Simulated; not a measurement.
# Ga3H7O8 at 2 levels of theory: results, times and hardware

Ga3H7O8 has 18 atoms, and is taken here as neutral and with spin multiplicity 3, which need not be its ground state. A run at the PBE0-D4/def2-SVP level (243 basis functions) needed 46 s, on 4 threads of an Arm Neoverse V1. Every run below took under a minute.

Neighbour distances: Ga–Ga 2.86 to 2.89 Å, Ga–O 1.79 to 2.04 Å, O–H 0.97 to 0.99 Å. Single points, run with an electronic-structure code. Settings: def2-SVP (243 functions); unrestricted; no search from other starts. Each run used 4 threads of an Arm Neoverse V1.
- PBE-D4 (started from an earlier run): 20 s; energy −6378.07824 hartree
- PBE0-D4: 46 s; energy −6378.14532 hartree

No cost ratio is given, since the runs differ in settings.

The PBE0-D4 run was launched with `dft run in.yaml --threads 4 --pin off --events-out ev --progress --plain --max-ram 6963MiB`.

Each time is the wall time of a single run on a shared host, where other jobs can slow it. The program was a development build of December 2026, and later builds may differ in speed. Results belong to these settings; their convergence is not shown here.
